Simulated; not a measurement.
# C4H8N2Si: results and run times by method

C4H8N2Si (SMILES Nc1cc[nH]c1[SiH3]) has 15 atoms, and is taken here as neutral and with spin multiplicity 1. A run at the CCSD(T)/def2-SVP level (142 basis functions) took 18 s, on 2 threads of an Intel Xeon 6975P-C (Granite Rapids). Every run below took under a minute.

Neighbour distances include: Si–C 1.85 Å, C–N 1.35 to 1.39 Å, C–C 1.38 to 1.42 Å, Si–H 1.50 Å. Single points, run with an electronic-structure code. Hardware for each run: 2 threads of an Intel Xeon 6975P-C (Granite Rapids).
- MP2 (def2-TZVPP, 340 functions; 11 frozen orbitals): 13 s; energy −555.23245 hartree, correlation energy −1.18155 hartree
- CCSD(T) (def2-SVP, 142 functions; 11 frozen orbitals): 18 s; energy −554.70791 hartree, correlation energy −1.05422 hartree

No ratio is drawn from the two times, since the runs differ in settings.

Another geometry was used too. Neighbour distances include: Si–C 1.86 Å, C–N 1.35 to 1.39 Å, C–C 1.37 to 1.41 Å, Si–H 1.47 Å. Single point, run with an electronic-structure code. Settings: def2-SVP (142 functions); no search from other starts. r²SCAN-D4 took 2.5 s on 2 threads of an Intel Xeon 6975P-C (Granite Rapids). Result: energy −555.75878 hartree, HOMO–LUMO gap 4.45 eV.

The CCSD(T)/def2-SVP run was launched with `dft run input.yaml --threads 2 --pin off --max-ram 5220MiB --events-out events.jsonl --progress --plain --runs-dir runs`.

Times are wall-clock times, each measured once on a shared host, where other jobs can slow it. The program was a development build of December 2026, and later builds may differ in speed. Unless noted, its times include a search for a lower state from other starts. Results belong to these settings; their convergence is not shown here.
